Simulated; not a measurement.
# How long does PBE0 take for C2H8BNO?

C2H8BNO (SMILES COB(C)N) has 13 atoms, and is taken here as neutral and with spin multiplicity 3, which need not be its ground state. A run at the PBE0/def2-TZVPD level (260 basis functions) took 30 s, on 2 threads of an Intel Xeon at 2.7 GHz. Every run below took under a minute.

Neighbour distances include: C–O 1.40 Å, B–O 1.38 Å, B–N 1.41 Å, B–C 1.59 Å. Single point, computed with an electronic-structure code. Settings: def2-TZVPD (260 functions); unrestricted. PBE0 took 30 s on 2 threads of an Intel Xeon at 2.7 GHz. Result: energy −235.53937 hartree.

Another geometry was used too. Neighbour distances include: C–O 1.40 Å, B–O 1.36 Å, B–N 1.40 Å, B–C 1.60 Å. Single point, computed with an electronic-structure code. Settings: def2-SVP (110 functions); unrestricted; no search from other starts. r²SCAN-D4 took 3.0 s on 2 threads of an Intel Xeon at 2.7 GHz. Result: energy −235.38415 hartree.

The PBE0/def2-TZVPD run was launched with `dft run input.yaml --threads 2 --pin off --max-ram 4350MiB --events-out events.jsonl --progress --plain --runs-dir runs`.

Times are wall-clock times, each measured once on a shared host, where other jobs can slow it. The program was a development build of December 2026, and later builds may differ in speed. Unless noted, its times include a search for a lower state from other starts. Results belong to these settings; their convergence is not shown here.
